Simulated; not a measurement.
# TiSb2 at 2 levels of theory: results, times and hardware

The system is a crystal of composition TiSb2. A run at the r²SCAN level (3 atoms, 10×10×6 k mesh) took 33 s, on 1 thread of an Arm Neoverse V2. Every run below took under a minute.

Starting cell: 3 atoms, space group Cmmm, edges of 4.447, 4.447 and 4.597 Å, angles of 90°, 90° and 101.1°, 29.74 Å³ per atom. Relaxation of cell and atoms, run with an electronic-structure code. Settings: plane waves to 420 eV with PAW; a 5×5×4 k mesh; no spin polarisation. PBE took 58 s on 1 thread of an Arm Neoverse V2. Result: relaxed volume 24.35 Å³/atom, no gap.

Another cell: 3 atoms, space group P4/mmm, edges of 3.486, 3.486 and 6.223 Å, angles of 90°, 25.21 Å³ per atom. Single point with forces and stress, computed with an electronic-structure code. Settings: plane waves to 500 eV with PAW; a 10×10×6 k mesh; no spin polarisation. r²SCAN took 33 s on 1 thread of an Arm Neoverse V2. Result: no gap, pressure −0.9 GPa, largest force 0.143 eV/Å.

The r²SCAN run was launched with `dft run input.yaml --threads 1 --pin off --max-ram 2560MiB --backend cpu --events-out ev --progress --plain --runs-dir out`.

Each time is the wall time of a single run on a shared host, where other jobs can slow it. The times of the program are those of a development build of December 2026. Results belong to these settings; their convergence is not shown here.
